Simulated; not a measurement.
# Timings for C2H5AlGa: HF and r²SCAN

C2H5AlGa has 9 atoms, and is taken here as neutral and with spin multiplicity 2. A run at the r²SCAN-D4/def2-SVP level (103 basis functions) needed 4.2 s, on 2 threads of an Intel Xeon Platinum 8488C (Sapphire Rapids). Every run below took under a minute.

Neighbour distances include: Ga–Al 2.69 Å, Ga–C 2.20 Å, Al–C 2.00 Å, C–C 1.33 Å. Single points, run with an electronic-structure code. Settings: unrestricted. Each run used 2 threads of an Intel Xeon Platinum 8488C (Sapphire Rapids).
- r²SCAN-D4 (def2-SVP, 103 functions; no search from other starts): 4.2 s; energy −2245.92366 hartree
- HF (STO-3G, 42 functions): 12 s; energy −2217.61589 hartree

No cost ratio is given, since the runs differ in settings. ⟨S²⟩ of the unrestricted determinant reaches 0.94, against 0.75 for a pure spin state.

The r²SCAN-D4/def2-SVP run was launched with `dft run input.yaml --threads 2 --pin off --max-ram 4350MiB --events-out events.jsonl --progress --plain --runs-dir runs`.

Times are wall-clock times, each measured once on a host shared with other jobs, which makes it rough. The program was a development build of December 2026, and later builds may differ in speed. Unless noted, its times include a search for a lower state from other starts. The results hold for the settings shown, and need not be converged.
